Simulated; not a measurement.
# Timings for Ga6P6H18: PBE and PBE0

Ga6P6H18 has 30 atoms, and is taken here as neutral and with spin multiplicity 3, which need not be its ground state. A run at the PBE0-D4/def2-TZVP level (618 basis functions) took 34 s, on one NVIDIA H100 GPU and 2 threads of an AMD EPYC 7R13 (Zen 3).

Neighbour distances: Ga–P 2.35 to 2.42 Å, Ga–H 1.57 to 1.59 Å, P–H 1.43 Å. Single points, computed with an electronic-structure code. Settings: def2-TZVP (618 functions); unrestricted; no search from other starts; density fitting. Each one ran with one NVIDIA H100 GPU and 2 threads of an AMD EPYC 7R13 (Zen 3).
- PBE-D4 (started from an earlier run): 35 s; energy −13605.54637 hartree
- PBE0-D4: 34 s; energy −13605.95673 hartree

No cost ratio is given, since the runs differ in settings.

The PBE0-D4 run was launched with `dft run in.yaml --threads 2 --pin off --events-out ev --progress --plain --max-ram 32768MiB --backend cuda --devices 0, --max-vram 18GiB`.

Each time is the wall time of a single run on a shared host, where other jobs can slow it. Other jobs may have used the GPU too. The program was a development build of December 2026, and later builds may differ in speed. Results belong to these settings; their convergence is not shown here.
